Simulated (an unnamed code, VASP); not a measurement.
# Timings for GeSi62: PBE, HSE06 and more

The system is a supercell of composition GeSi62. A run at the HSE06 level (63 atoms, 1×1×1 k mesh) finished in 12 min in VASP, with 1 MPI rank on an Intel Xeon (Emerald Rapids).

Cell: 63 atoms, edges of 10.866 Å, angles of 90°, 20.36 Å³ per atom. Single points with forces and populations, computed with the unnamed code. Settings: no spin polarisation. Each one ran with one NVIDIA H100 GPU and 2 threads of an AMD EPYC 7R13 (Zen 3).
- PBE (plane waves to 420 eV with PAW; 1×1×1 shifted mesh; symmetry off; also analysis of states): gap 0.63 eV, largest force 0.052 eV/Å
- PBEsol (plane waves to 420 eV with PAW; 2×2×2 shifted mesh; also stress): gap 0.43 eV, largest force 0.408 eV/Å
- r²SCAN (plane waves to 500 eV with PAW; 1×1×1 shifted mesh; symmetry off; also analysis of states): gap 0.64 eV, largest force 0.401 eV/Å

No ratio to PBE is drawn for r²SCAN, since the runs differ in settings.

Cell: 63 atoms, edges of 10.866 Å, angles of 90°, 20.36 Å³ per atom. Its atoms' positions may differ from those above. Single points with forces and stress, run with VASP 6.6.1. Settings: plane waves to 410 eV with PAW (Ge_d, Si); no spin polarisation.
- PBE (1×1×1 shifted mesh; symmetry off): 14 min with 1 MPI rank on an Intel Xeon Platinum 8375C (Ice Lake); gap 0.57 eV, pressure 0.2 GPa, largest force 0.407 eV/Å
- HSE06 (1×1×1 mesh; PRECFOCK = Fast): 12 min with 1 MPI rank on an Intel Xeon (Emerald Rapids); pressure −0.8 GPa, largest force 0.573 eV/Å

No cost ratio is given, since the runs differ in hardware and settings. The time of HSE06 includes a first step with PBE, which took 2.3 min.

Each step of the HSE06 run was launched with `mpirun -np 1 vasp_gam > vasp.out`.

Each time is the wall time of a single run on a shared host, where other jobs can slow it. Gaps lie between the cell's highest filled and lowest empty level on the k mesh. Results belong to these settings; their convergence is not shown here.
